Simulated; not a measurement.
# What PBE and HSE06 cost for Hf7O15F

The system is a supercell of composition Hf7O15F. A run at the HSE06 level (23 atoms, 1×1×1 shifted k mesh) took 36 s, on one NVIDIA H100 GPU and 2 threads of an AMD EPYC 7R13 (Zen 3), building on an earlier run. Every run below took under a minute.

Cell: 23 atoms, edges of 7.192, 7.352 and 7.330 Å, angles of 58.7°, 60.8° and 60.5°, 11.91 Å³ per atom. Single points with forces, run with an electronic-structure code. Settings: a 1×1×1 shifted k mesh; spin-polarised; total moment held. Each one ran with one NVIDIA H100 GPU and 2 threads of an AMD EPYC 7R13 (Zen 3).

| Method | Basis | Gap (eV) | Largest force (eV/Å) | Net moment (μB) | Wall time | Notes |
| --- | --- | --- | --- | --- | --- | --- |
| PBE | PAW (an earlier set), 550 eV | 0.19 | 0.018 | 1.00 | 2.6 s |  |
| r²SCAN | PAW (an earlier set), 500 eV | 0.28 | 0.457 | 1.00 | 6.1 s |  |
| HSE06 | PAW (an earlier set), 420 eV | 1.15 | 1.291 | 1.00 | 36 s | started from an earlier run; also populations, field gradients and analysis of states |

No ratio to PBE is drawn for r²SCAN or HSE06, since the runs differ in settings. At one k point in this cell, the results of HSE06 may be off.

Each time is the wall time of a single run on a host shared with other jobs, which makes it rough. Other jobs may have used the GPU too. The times of the program are those of a development build of December 2026. With spin, its times can include a search for a lower state. Gaps lie between the cell's highest filled and lowest empty level on the k mesh. The 1×1×1 mesh is coarse, and a denser one would cost more. The results hold for the settings shown, and need not be converged.
